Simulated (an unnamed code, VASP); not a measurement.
# YSc3: results and run times by method

The system is a crystal of composition YSc3. A relaxation of cell and atoms at the r²SCAN level (4 atoms, 8×8×8 k mesh) needed 88 s in the unnamed code, on 1 thread of an Arm Neoverse V1.

Starting cell: 4 atoms, space group Pm-3m, edges of 5.042 Å, angles of 90°, 32.05 Å³ per atom. Relaxation of cell and atoms, run with the unnamed code. Settings: plane waves to 500 eV with PAW; an 8×8×8 k mesh; no spin polarisation. r²SCAN took 88 s on 1 thread of an Arm Neoverse V1. Result: relaxed volume 27.02 Å³/atom, no gap.

Another cell: 4 atoms, space group Pm-3m, edges of 4.735 Å, angles of 90°, 26.55 Å³ per atom. Single point, computed with VASP 6.6.1. Settings: plane waves to 500 eV with PAW (Sc_sv, Y_sv); a 10×10×10 k mesh; no spin polarisation; PBE. Result: no gap, pressure −0.1 GPa.

The r²SCAN run was launched with `dft run input.yaml --threads 1 --pin off --max-ram 2560MiB --backend cpu --events-out ev --progress --plain --runs-dir out`.

Each time is the wall time of a single run on a shared host, where other jobs can slow it. The times of the unnamed code are those of a development build of December 2026. Results belong to these settings; their convergence is not shown here.
